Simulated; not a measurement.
# How long does CCSD(T) take for C4H4ClNS?

C4H4ClNS (SMILES Cc1nscc1Cl) has 11 atoms, and is taken here as neutral and with spin multiplicity 1. A run at the CCSD(T)/def2-SVP level (126 basis functions) took 20 s, on 2 threads of an Intel Xeon at 2.7 GHz. Every run below took under a minute.

Neighbour distances include: C–Cl 1.73 Å, N–S 1.68 Å, C–S 1.72 Å, C–N 1.33 Å. Single points, computed with an electronic-structure code. Each one ran with 2 threads of an Intel Xeon at 2.7 GHz.
- MP2 (def2-TZVPP, 295 functions; 15 frozen orbitals): 12 s; energy −1066.56548 hartree, correlation energy −1.21135 hartree
- CCSD(T) (def2-SVP, 126 functions; 15 frozen orbitals): 20 s; energy −1065.86503 hartree, correlation energy −1.05014 hartree

No ratio is drawn from the two times, since the runs differ in settings.

Another geometry was used too. Neighbour distances include: C–Cl 1.72 Å, N–S 1.63 Å, C–S 1.71 Å, C–N 1.31 Å. Single point, run with an electronic-structure code. Settings: def2-SVP (126 functions); no search from other starts. r²SCAN-D4 took 2.2 s on 2 threads of an Intel Xeon at 2.7 GHz. Result: energy −1067.36661 hartree.

The CCSD(T)/def2-SVP run was launched with `dft run input.yaml --threads 2 --pin off --max-ram 4350MiB --events-out events.jsonl --progress --plain --runs-dir runs`.

Times are wall-clock times, each measured once on a host shared with other jobs, which makes it rough. The times of the program are those of a development build of December 2026. Unless noted, its times include a search for a lower state from other starts. Results belong to these settings; their convergence is not shown here.
